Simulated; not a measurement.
# NbRu2Zn: results and run times by method

The system is a crystal of composition NbRu2Zn. A relaxation of cell and atoms at the r²SCAN level (4 atoms, 14×14×14 k mesh) needed 99 s, on 1 thread of an Arm Neoverse V2.

Starting cell: 4 atoms, space group Fm-3m, edges of 4.361 Å, angles of 60°, 14.66 Å³ per atom. Relaxations of cell and atoms, run with an electronic-structure code. Settings: a 14×14×14 k mesh; no spin polarisation.

| Method | Basis | Relaxed volume (Å³/atom) | Gap (eV) | Wall time | Hardware |
| --- | --- | --- | --- | --- | --- |
| PBE | PAW, 420 eV | 14.79 | none | 47 s | 1 thread, Arm Neoverse V1 |
| r²SCAN | PAW, 500 eV | 14.51 | none | 99 s | 1 thread, Arm Neoverse V2 |

No ratio is drawn from the two times, since the runs differ in hardware and settings.

The r²SCAN run was launched with `dft run input.yaml --threads 1 --pin off --max-ram 2560MiB --backend cpu --events-out ev --progress --plain --runs-dir out`.

Each time is the wall time of a single run on a host shared with other jobs, which makes it rough. The times of the program are those of a development build of December 2026. The results hold for the settings shown, and need not be converged.
